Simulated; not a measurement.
# Timings for CH3AlF: PBE, CCSD(T) and more

CH3AlF has 6 atoms, and is taken here as neutral and with spin multiplicity 2. A run at the CCSD(T)/def2-TZVPP level (146 basis functions) took 33 s, on 2 threads of an Arm Neoverse V2. Every run below took under a minute.

Neighbour distances: Al–F 1.65 Å, Al–C 1.91 Å, Al–H 1.58 Å, C–H 1.09 Å. Single points, run with an electronic-structure code. Settings: def2-TZVPP (146 functions); unrestricted. Hardware for each run: 2 threads of an Arm Neoverse V2.

| Method | Energy (hartree) | Correlation energy (hartree) | Wall time | Notes |
| --- | --- | --- | --- | --- |
| PBE-D4 | −381.97202 | – | 1.7 s |  |
| r²SCAN-D4 | −382.17455 | – | 3.8 s |  |
| B3LYP-D4 | −382.29877 | – | 1.9 s |  |
| PBE0-D4 | −382.00371 | – | 2.2 s |  |
| ωB97M-V | −382.19771 | – | 7.0 s |  |
| CCSD(T) | −381.59055 | −0.51184 | 33 s | 7 frozen orbitals |

No ratio to PBE-D4 is drawn for the higher levels, because of different settings or searches for a lower state.

The CCSD(T) run was launched with `dft run in.yaml --threads 2 --pin off --events-out ev --progress --plain --max-ram 4352MiB`.

Times are wall-clock times, each measured once on a shared host, where other jobs can slow it. The program was a development build of December 2026, and later builds may differ in speed. Unless noted, its times include a search for a lower state from other starts. The results hold for the settings shown, and need not be converged.
